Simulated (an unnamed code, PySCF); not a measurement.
# What PBE and CCSDT(Q) cost for SiHCl

SiHCl has 3 atoms, and is taken here with a charge of +1 and with spin multiplicity 2. A run at the CCSDT(Q)/cc-pVTZ level (82 basis functions) needed 21 s in the unnamed code, on one NVIDIA H100 GPU and 2 threads of an AMD EPYC 7R13 (Zen 3).

Neighbour distances: Si–Cl 2.08 Å, Si–H 1.53 Å. Single points, run with the unnamed code. Settings: unrestricted.

| Method | Basis | Energy (hartree) | Correlation energy (hartree) | Wall time | Hardware | Notes |
| --- | --- | --- | --- | --- | --- | --- |
| PBE | cc-pVTZ (82 functions) | −749.63524 | – | 1.2 s | 1 thread, AMD EPYC 7R13 (Zen 3) |  |
| r²SCAN | cc-pVTZ (82 functions) | −749.91050 | – | 2.9 s | 1 thread, AMD EPYC 7R13 (Zen 3) |  |
| HF | cc-pVTZ (82 functions) | −748.72420 | – | 0.85 s | 1 thread, AMD EPYC 7R13 (Zen 3) |  |
| B3LYP | cc-pVTZ (82 functions) | −750.00484 | – | 1.6 s | 1 thread, AMD EPYC 7R13 (Zen 3) |  |
| PBE0 | cc-pVTZ (82 functions) | −749.69370 | – | 1.6 s | 1 thread, AMD EPYC 7R13 (Zen 3) |  |
| ωB97M-V | cc-pVTZ (82 functions) | −749.92533 | – | 5.5 s | 1 thread, AMD EPYC 7R13 (Zen 3) |  |
| B2PLYP | cc-pVTZ (82 functions) | −749.72013 | – | 2.8 s | 1 thread, AMD EPYC 7R13 (Zen 3) | 10 frozen orbitals |
| RPA@PBE | cc-pVTZ (82 functions) | −749.17913 | −0.48572 | 2.0 s | 1 thread, AMD EPYC 7R13 (Zen 3) | 10 frozen orbitals |
| CCSD(T) | cc-pVTZ (82 functions) | −749.02903 | −0.30481 | 16 s | 1 thread, AMD EPYC 7R13 (Zen 3) | 10 frozen orbitals |
| CCSDT(Q) | cc-pVTZ (82 functions) | −749.03136 | −0.30714 | 21 s | 1 × NVIDIA H100 + 2 threads, AMD EPYC 7R13 (Zen 3) | 10 frozen orbitals |
| CCSDTQ | cc-pVDZ (41 functions) | −748.92549 | −0.23346 | 1.7 min | 1 × NVIDIA H100 + 2 threads, AMD EPYC 7R13 (Zen 3) | 10 frozen orbitals |

No ratio to PBE/cc-pVTZ is drawn for the higher levels, because of different hardware or settings or searches for a lower state. CCSDT(Q)/cc-pVTZ lies 2.33 millihartree below CCSD(T)/cc-pVTZ.

Another geometry was used too. Neighbour distances: Si–Cl 1.98 Å, Si–H 1.51 Å. Single points, run with PySCF 2.14.0 (with in-house routines). Settings: unrestricted. Each run used 1 thread of an Intel Xeon at 2.8 GHz.

| Method | Basis | Energy (hartree) | Correlation energy (hartree) | Notes |
| --- | --- | --- | --- | --- |
| HF | jun-cc-pV(T+d)Z (110 functions) | −748.74525 | – | density fitting |
| ωB97X-D3(BJ) | ma-def2-TZVP (88 functions) | −749.98993 | – | density fitting |
| MP2 | jun-cc-pV(T+d)Z (110 functions) | −749.00575 | −0.26045 | 10 frozen orbitals |
| CCSD(T) | jun-cc-pV(T+d)Z (110 functions) | −749.04803 | −0.30274 | 10 frozen orbitals |

No ratio to HF/jun-cc-pV(T+d)Z is drawn for ωB97X-D3(BJ)/ma-def2-TZVP, MP2/jun-cc-pV(T+d)Z or CCSD(T)/jun-cc-pV(T+d)Z, since the runs differ in settings. MP2/jun-cc-pV(T+d)Z gives 86 % of the correlation energy of CCSD(T)/jun-cc-pV(T+d)Z.

The CCSDT(Q)/cc-pVTZ run was launched with `dft run in.yaml --threads 2 --pin off --events-out ev --progress --plain --max-ram 23808MiB --backend cuda --devices 0, --max-vram 18GiB`.

Each time is the wall time of a single run on a shared host, where other jobs can slow it. Other jobs may have used the GPU too. The times of the unnamed code are those of a development build of December 2026. Unless noted, its times include a search for a lower state from other starts. The results hold for the settings shown, and need not be converged.
